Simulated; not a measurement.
# What PBE and CCSD(T) cost for Mg2Si2

Mg2Si2 has 4 atoms, and is taken here with a charge of −1 and with spin multiplicity 2. A run at the CCSD(T)/def2-TZVPPD level (166 basis functions) needed 35 s, on 4 threads of an Arm Neoverse V2, building on an earlier run. Every run below took under a minute.

Neighbour distances: Mg–Si 2.56 to 2.60 Å, Mg–Mg 3.36 Å. Single points, computed with an electronic-structure code. Settings: unrestricted; no search from other starts; started from an earlier run. Each run used 4 threads of an Arm Neoverse V2.
- PBE-D4 (def2-TZVPD, 156 functions; also forces): 2.5 s; energy −978.55705 hartree
- r²SCAN-D4 (def2-TZVPD, 156 functions): 5.5 s; energy −978.97988 hartree
- HF (def2-TZVPD, 156 functions): 3.1 s; energy −977.03903 hartree
- PBE0-D4 (def2-TZVPD, 156 functions): 3.0 s; energy −978.63722 hartree
- PBE-QIDH (def2-TZVPD, 156 functions; 12 frozen orbitals): 5.5 s; energy −978.37386 hartree
- CCSD(T) (def2-TZVPPD, 166 functions; 12 frozen orbitals): 35 s; energy −977.66373 hartree, correlation energy −0.62462 hartree

No ratio to PBE-D4/def2-TZVPD is drawn for the higher levels, since the runs differ in settings. ⟨S²⟩ of the unrestricted determinant reaches 2.89, against 0.75 for a pure spin state.

The CCSD(T)/def2-TZVPPD run was launched with `dft run in.yaml --threads 4 --pin off --events-out ev --progress --plain --max-ram 3916MiB`.

Times are wall-clock times, each measured once on a host shared with other jobs, which makes it rough. The program was a development build of December 2026, and later builds may differ in speed. The results hold for the settings shown, and need not be converged.
